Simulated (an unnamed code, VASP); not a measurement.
The cost of calculations on Ti

The system is a crystal of composition Ti. A relaxation of cell and atoms at the B3LYP level (2 atoms, 5×5×3 k mesh) took 2.8 min in the unnamed code, on 2 threads of an Intel Xeon at 2.5 GHz (Skylake/Cascade Lake).

Starting cell: 2 atoms, space group P6_3/mmc, edges of 2.950, 2.950 and 4.680 Å, angles of 90°, 90° and 120°, 17.64 Å³ per atom. Relaxations of cell and atoms, computed with the unnamed code. Settings: no spin polarisation.

Method  Basis        k mesh   Relaxed volume (Å³/atom)  Gap (eV)  Wall time  Hardware
PBE-D4  PAW, 420 eV  10×10×6  17.11                     none      19 s       2 threads, Intel Xeon at 2.5 GHz (Skylake/Cascade Lake)
r²SCAN  PAW, 500 eV  12×12×8  17.32                     none      14 s       1 thread, Intel Xeon 6975P-C (Granite Rapids)
HF      PAW, 420 eV  5×5×3    18.16                     none      2.1 min    2 threads, Intel Xeon at 2.5 GHz (Skylake/Cascade Lake)
B3LYP   PAW, 420 eV  5×5×3    17.38                     none      2.8 min    2 threads, Intel Xeon at 2.5 GHz (Skylake/Cascade Lake)
HSE06   PAW, 420 eV  5×5×3    17.11                     none      2.4 min    2 threads, Intel Xeon at 2.5 GHz (Skylake/Cascade Lake)
PBE0    PAW, 420 eV  5×5×3    17.09                     none      2.6 min    2 threads, Intel Xeon at 2.5 GHz (Skylake/Cascade Lake)

No ratio to PBE-D4 is drawn for the higher levels, since the runs differ in hardware or settings.

The cell is the same as at the start above. Single points with forces and stress, computed with VASP 6.6.1. Settings: plane waves to 520 eV with PAW (Ti_sv); no spin polarisation.

Method     k mesh   Gap (eV)  Pressure (GPa)
LDA        10×10×6  none      −9.8
r²SCAN-D4  10×10×6  none      −2.3
HF         5×5×3    none      3.0
B3LYP      5×5×3    none      −2.2

Another cell: 2 atoms, space group P6_3/mmc, edges of 2.901, 2.901 and 4.593 Å, angles of 90°, 90° and 120°, 16.74 Å³ per atom. Single points with forces and populations, computed with the unnamed code. Settings: a 12×12×7 k mesh; no spin polarisation.

Method  Basis        Gap (eV)  Wall time  Hardware
PBE     PAW, 420 eV  none      3.2 s      1 × NVIDIA H100 + 2 threads, AMD EPYC 7R13 (Zen 3)
r²SCAN  PAW, 500 eV  none      2.2 s      1 × NVIDIA GB300 + 8 threads, Arm Neoverse V2
PBE0    PAW, 420 eV  none      24 s       1 × NVIDIA H100 + 2 threads, AMD EPYC 7R13 (Zen 3)

No ratio to PBE is drawn for r²SCAN or PBE0, because of different hardware or settings or a GPU on a shared host.

The B3LYP (unnamed code) run was launched with:
    dft run input.yaml --threads 2 --pin off --max-ram 5632MiB --backend cpu --events-out ev --progress --plain --runs-dir out

Times are wall-clock times, each measured once on a shared host, where other jobs can slow it. Other jobs may have used the GPU too. The times of the unnamed code are those of a development build of December 2026. The 5×5×3 mesh is coarse, and a denser one would cost more. Results belong to these settings; their convergence is not shown here.
